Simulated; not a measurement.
# How long does r²SCAN take for C2H2AlGa?

C2H2AlGa has 6 atoms, and is taken here as neutral and with spin multiplicity 1. A run at the r²SCAN-D4/def2-SVP level (88 basis functions) finished in 1.8 s, on 2 threads of an Arm Neoverse V1.

Neighbour distances include: Ga–Al 2.65 Å, Ga–C 2.39 Å, Al–C 2.09 Å, C–C 1.22 Å. No bond of normal length joins C2HAlGa and H, which come within 1.99 Å. Single points, run with an electronic-structure code. Hardware for each run: 2 threads of an Arm Neoverse V1.
- r²SCAN-D4 (def2-SVP, 88 functions; no search from other starts): 1.8 s; energy −2244.11770 hartree
- HF (STO-3G, 39 functions): 1.1 s; energy −2215.60461 hartree

No cost ratio is given, since the runs differ in settings.

The r²SCAN-D4/def2-SVP run was launched with `dft run input.yaml --threads 2 --pin off --max-ram 4350MiB --events-out events.jsonl --progress --plain --runs-dir runs`.

Each time is the wall time of a single run on a host shared with other jobs, which makes it rough. The program was a development build of December 2026, and later builds may differ in speed. Unless noted, its times include a search for a lower state from other starts. The results hold for the settings shown, and need not be converged.
